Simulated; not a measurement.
# CrSCl4 at 3 levels of theory: results, times and hardware

CrSCl4 has 6 atoms, and is taken here as neutral and with spin multiplicity 1. A run at the HSE06-D4/def2-TZVPD level (278 basis functions) finished in 14 s, on 4 threads of an Arm Neoverse V1, building on an earlier run. Every run below took under a minute.

Neighbour distances: Cr–Cl 2.27 Å, Cr–S 2.00 Å. Single points, computed with an electronic-structure code. Settings: def2-TZVPD (278 functions); no search from other starts. Each run used 4 threads of an Arm Neoverse V1.

| Method | Energy (hartree) | HOMO–LUMO gap (eV) | Wall time | Notes |
| --- | --- | --- | --- | --- |
| PBE-D4 | −3282.55836 | 0.29 | 5.5 s | started from an earlier run |
| HSE06-D4 | −3282.59155 | 1.52 | 14 s | started from an earlier run |
| PBE0-D4 | −3282.63556 | 2.29 | 14 s |  |

No ratio to PBE-D4 is drawn for HSE06-D4 or PBE0-D4, because of different settings or a start from an earlier run.

The HSE06-D4 run was launched with `dft run in.yaml --threads 4 --pin off --events-out ev --progress --plain --max-ram 4787MiB`.

Times are wall-clock times, each measured once on a shared host, where other jobs can slow it. The times of the program are those of a development build of December 2026. The results hold for the settings shown, and need not be converged.
